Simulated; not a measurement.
# Timings for AlBH4Te: PBE, CCSD(T) and more

AlBH4Te has 7 atoms, and is taken here as neutral and with spin multiplicity 1. A run at the CCSD(T)/def2-TZVPP level (179 basis functions) finished in 42 s, on 2 threads of an Intel Xeon Platinum 8259CL (Cascade Lake).

Neighbour distances include: Al–Te 2.88 Å, B–Te 2.28 Å, Al–B 2.30 Å, Te–H 1.66 Å. Single points, run with an electronic-structure code. Settings: def2-TZVPP (179 functions); core potential. Each one ran with 2 threads of an Intel Xeon Platinum 8259CL (Cascade Lake).
- PBE-D4: 2.9 s; energy −537.54288 hartree
- r²SCAN-D4: 4.0 s; energy −537.78317 hartree
- B3LYP-D4: 3.0 s; energy −537.85648 hartree
- PBE0-D4: 3.3 s; energy −537.59114 hartree, HOMO–LUMO gap 4.74 eV
- ωB97M-V: 9.0 s; energy −537.65832 hartree
- CCSD(T) (10 frozen orbitals): 42 s; energy −536.63564 hartree, correlation energy −0.70081 hartree

At the same numerical settings on the same kind of machine, r²SCAN-D4 took about 1.4 times as long as PBE-D4, ωB97M-V about 3.2 times and CCSD(T) about 15 times.

The CCSD(T) run was launched with `dft run in.yaml --threads 2 --pin off --events-out ev --progress --plain --max-ram 4352MiB`.

Each time is the wall time of a single run on a host shared with other jobs, which makes it rough. The times of the program are those of a development build of December 2026. Unless noted, its times include a search for a lower state from other starts. Results belong to these settings; their convergence is not shown here.
